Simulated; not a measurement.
# ZrCl at 11 levels of theory: results, times and hardware

ZrCl has 2 atoms, and is taken here with a charge of +1 and with spin multiplicity 7, which need not be its ground state. A run at the CCSD(T)/def2-QZVPP level (151 basis functions) took 70 s, on one NVIDIA H100 GPU and 2 threads of an AMD EPYC 7R13 (Zen 3). Every run below took under five minutes.

Neighbour distances: Zr–Cl 3.13 Å. Single points, run with an electronic-structure code. Settings: unrestricted; core potential.

| Method | Basis | Energy (hartree) | Correlation energy (hartree) | Wall time | Hardware | Notes |
| --- | --- | --- | --- | --- | --- | --- |
| PBE | def2-SVP (49 functions) | −506.21127 | – | 14 s | 1 thread, Intel Xeon 6975P-C (Granite Rapids) |  |
| revPBE | def2-SVP (49 functions) | −506.35287 | – | 9.0 s | 1 thread, Intel Xeon 6975P-C (Granite Rapids) |  |
| r²SCAN | def2-SVP (49 functions) | −506.38899 | – | 31 s | 1 thread, Intel Xeon 6975P-C (Granite Rapids) |  |
| HF | def2-SVP (49 functions) | −505.30967 | – | 2.2 s | 1 thread, Intel Xeon 6975P-C (Granite Rapids) |  |
| B3LYP | def2-SVP (49 functions) | −506.41944 | – | 2.3 s | 1 thread, Intel Xeon 6975P-C (Granite Rapids) |  |
| PBE0 | def2-SVP (49 functions) | −506.23330 | – | 2.5 s | 1 thread, Intel Xeon 6975P-C (Granite Rapids) |  |
| ωB97M-V | def2-SVP (49 functions) | −506.27918 | – | 9.5 s | 1 thread, Intel Xeon 6975P-C (Granite Rapids) |  |
| B2PLYP | def2-SVP (49 functions) | −506.08910 | – | 4.0 s | 1 thread, Intel Xeon 6975P-C (Granite Rapids) | 9 frozen orbitals |
| RPA@PBE | def2-SVP (49 functions) | −505.56009 | −0.26306 | 9.0 s | 1 thread, Intel Xeon 6975P-C (Granite Rapids) | 9 frozen orbitals |
| CCSD(T) | def2-SVP (49 functions) | −505.44919 | −0.13952 | 18 s | 1 thread, Intel Xeon 6975P-C (Granite Rapids) | 9 frozen orbitals |
| CCSD(T) | def2-QZVPP (151 functions) | −505.71230 | −0.21116 | 70 s | 1 × NVIDIA H100 + 2 threads, AMD EPYC 7R13 (Zen 3) | 9 frozen orbitals |
| CCSDT(Q) | def2-SVP (49 functions) | −505.44986 | −0.14019 | 46 s | 1 thread, Intel Xeon 6975P-C (Granite Rapids) | 9 frozen orbitals |

No ratio to PBE/def2-SVP is drawn for the higher levels, because of different hardware or settings or searches for a lower state. CCSDT(Q)/def2-SVP lies 0.67 millihartree below CCSD(T)/def2-SVP.

The CCSD(T)/def2-QZVPP run was launched with `dft run in.yaml --threads 2 --pin off --events-out ev --progress --plain --max-ram 24576MiB --backend cuda --devices 0, --max-vram 18GiB`.

Times are wall-clock times, each measured once on a host shared with other jobs, which makes it rough. Other jobs may have used the GPU too. The program was a development build of December 2026, and later builds may differ in speed. Unless noted, its times include a search for a lower state from other starts. Results belong to these settings; their convergence is not shown here.
